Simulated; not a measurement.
# Timings for MgSi32C31: r²SCAN and HSE06

The system is a supercell of composition MgSi32C31 with a charge of −1 per cell. A run at the HSE06 level (64 atoms, 1×1×1 shifted k mesh) took 15 s, on one NVIDIA GB200 GPU and 8 threads of an Arm Neoverse V2. Every run below took under a minute.

Cell: 64 atoms, edges of 8.714 Å, angles of 90°, 10.34 Å³ per atom. Single points with forces, populations and analysis of states, computed with an electronic-structure code. Settings: a 1×1×1 shifted k mesh; spin-polarised; symmetry off. Each run used one NVIDIA GB200 GPU and 8 threads of an Arm Neoverse V2.
- r²SCAN (plane waves to 500 eV with PAW): 3.6 s; gap 0.74 eV, largest force 0.295 eV/Å, net moment 1.00 μB
- HSE06 (plane waves to 420 eV with PAW): 15 s; largest force 0.199 eV/Å

No ratio is drawn from the two times, since the runs differ in settings. At one k point in this cell, the results of HSE06 may be off.

The HSE06 run was launched with `dft run in.yaml --threads 8 --pin off --max-ram 118750MiB --runs-dir r --events-out ev --progress --plain --backend cuda --devices 0, --max-vram 170GiB`.

Times are wall-clock times, each measured once on a shared host, where other jobs can slow it. Other jobs may have used the GPU too. The times of the program are those of a development build of December 2026. With spin, its times can include a search for a lower state. Gaps lie between the cell's highest filled and lowest empty level on the k mesh. The 1×1×1 mesh is coarse, and a denser one would cost more. Results belong to these settings; their convergence is not shown here.
